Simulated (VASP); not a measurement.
# What PBE and r²SCAN cost for Cr3Cu

The system is a crystal of composition Cr3Cu. A run at the r²SCAN level (4 atoms, 6×6×6 k mesh) finished in 15 min in VASP, with 1 MPI rank on an AMD EPYC (Zen 5).

Cell: 4 atoms, space group Pm-3m, edges of 3.602 Å, angles of 90°, 11.68 Å³ per atom. Single points with populations, computed with VASP 6.6.1. Settings: plane waves to 520 eV with PAW (Cr_pv, Cu); a 7×7×7 k mesh; spin-polarised. Each one ran with 1 MPI rank on an Intel Xeon 6975P-C (Granite Rapids).
- LDA (also fields on a grid): 54 s; no gap, pressure −16.6 GPa
- PBE: 41 s; no gap, pressure −0.9 GPa

No ratio is drawn from the two times, since the runs differ in settings.

Another cell: 4 atoms, space group Pmm2, edges of 3.602 Å, angles of 90°, 11.68 Å³ per atom. Single point with forces, stress and populations, computed with VASP 6.6.1. Settings: plane waves to 660 eV with PAW (Cr_pv, Cu); a 6×6×6 k mesh; spin-polarised. r²SCAN took 15 min with 1 MPI rank on an AMD EPYC (Zen 5). Result: no gap, pressure −5.6 GPa, largest force 1.174 eV/Å.

The forces show that the atoms are well away from equilibrium. The time of r²SCAN includes a first step with PBE, which took 3.3 min.

Each step of the r²SCAN run was launched with `mpirun -np 1 vasp_std > vasp.out`.

Each time is the wall time of a single run on a shared host, where other jobs can slow it. Some runs may not have reached the lowest state. The results hold for the settings shown, and need not be converged.
